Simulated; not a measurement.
Sn31NO64: results and run times by method

The system is a supercell of composition Sn31NO64 with a charge of −1 per cell. A run at the HSE06 level (96 atoms, 1×1×1 k mesh) finished in 16 s, on one NVIDIA H100 GPU and 4 threads of an AMD EPYC 7R13 (Zen 3), building on an earlier run. Every run below took under a minute.

Cell: 96 atoms, edges of 11.626, 11.626 and 13.654 Å, angles of 54°, 54° and 71.9°, 12.58 Å³ per atom. Single points with forces, computed with an electronic-structure code. Settings: a 1×1×1 k mesh; no spin polarisation. Each one ran with one NVIDIA H100 GPU and 4 threads of an AMD EPYC 7R13 (Zen 3).

Method  Basis                         Gap (eV)  Largest force (eV/Å)  Wall time  Notes
PBE     PAW (an earlier set), 420 eV  1.21      0.011                 2.8 s      started from an earlier run
r²SCAN  PAW (an earlier set), 500 eV  1.02      0.492                 4.7 s
HSE06   PAW (an earlier set), 420 eV  1.40      1.387                 16 s       started from an earlier run; also populations and analysis of states

No ratio to PBE is drawn for r²SCAN or HSE06, since the runs differ in settings. The gap is 0.19 eV wider with HSE06 than with PBE. At one k point in this cell, the results of HSE06 may be off.

Each time is the wall time of a single run on a shared host, where other jobs can slow it. Other jobs may have used the GPU too. The program was a development build of December 2026, and later builds may differ in speed. Gaps lie between the cell's highest filled and lowest empty level on the k mesh. Results belong to these settings; their convergence is not shown here.
